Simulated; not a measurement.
# C3H4BClN2: results and run times by method

C3H4BClN2 (SMILES Bc1[nH]ncc1Cl) has 11 atoms, and is taken here as neutral and with spin multiplicity 1. A run at the CCSD(T)/def2-SVP level (122 basis functions) took 19 s, on 2 threads of an Intel Xeon Platinum 8259CL (Cascade Lake). Every run below took under a minute.

Neighbour distances include: C–Cl 1.71 Å, N–N 1.32 Å, C–N 1.35 to 1.39 Å, C–C 1.41 to 1.42 Å. Single points, run with an electronic-structure code. Each run used 2 threads of an Intel Xeon Platinum 8259CL (Cascade Lake).

| Method | Basis | Energy (hartree) | Correlation energy (hartree) | Wall time | Notes |
| --- | --- | --- | --- | --- | --- |
| MP2 | def2-TZVPP (284 functions) | −710.23674 | −1.16817 | 17 s | 11 frozen orbitals |
| CCSD(T) | def2-SVP (122 functions) | −709.64611 | −1.01605 | 19 s | 11 frozen orbitals |

No ratio is drawn from the two times, since the runs differ in settings.

Another geometry was used too. Neighbour distances include: C–Cl 1.70 Å, N–N 1.32 Å, C–N 1.32 to 1.37 Å, C–C 1.40 Å. Single point, computed with an electronic-structure code. Settings: def2-SVP (122 functions); no search from other starts. r²SCAN-D4 took 2.4 s on 2 threads of an Intel Xeon Platinum 8259CL (Cascade Lake). Result: energy −710.74237 hartree, HOMO–LUMO gap 3.61 eV.

The CCSD(T)/def2-SVP run was launched with `dft run input.yaml --threads 2 --pin off --max-ram 5220MiB --events-out events.jsonl --progress --plain --runs-dir runs`.

Times are wall-clock times, each measured once on a shared host, where other jobs can slow it. The times of the program are those of a development build of December 2026. Unless noted, its times include a search for a lower state from other starts. Results belong to these settings; their convergence is not shown here.
